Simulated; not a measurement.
What r²SCAN and CCSD(T) cost for C5H6GeN2

C5H6GeN2 (SMILES C#Cc1cc[n]([GeH3])n1) has 14 atoms, and is taken here as neutral and with spin multiplicity 1. A run at the CCSD(T)/def2-SVP level (160 basis functions) took 2.0 min, on 2 threads of an Arm Neoverse V2. Every run below took under five minutes.

Neighbour distances include: Ge–N 1.89 Å, N–N 1.35 Å, C–N 1.34 to 1.37 Å, C–C 1.21 to 1.43 Å. Single points, computed with an electronic-structure code. Each run used 2 threads of an Arm Neoverse V2.

Method   Basis                       Energy (hartree)  Correlation energy (hartree)  Wall time  Notes
MP2      def2-TZVPP (349 functions)  −2378.55019       −1.43586                      27 s       16 frozen orbitals
CCSD(T)  def2-SVP (160 functions)    −2377.79633       −1.28403                      2.0 min    16 frozen orbitals

No cost ratio is given, since the runs differ in settings.

Another geometry was used too. Neighbour distances include: Ge–N 1.84 Å, N–N 1.34 Å, C–N 1.33 to 1.35 Å, C–C 1.20 to 1.41 Å. Single point, run with an electronic-structure code. Settings: def2-SVP (160 functions); no search from other starts. r²SCAN-D4 took 4.5 s on 2 threads of an Arm Neoverse V2. Result: energy −2379.89034 hartree, HOMO–LUMO gap 4.90 eV.

The CCSD(T)/def2-SVP run was launched with:
    dft run input.yaml --threads 2 --pin off --max-ram 5220MiB --events-out events.jsonl --progress --plain --runs-dir runs

Times are wall-clock times, each measured once on a shared host, where other jobs can slow it. The program was a development build of December 2026, and later builds may differ in speed. Unless noted, its times include a search for a lower state from other starts. Results belong to these settings; their convergence is not shown here.
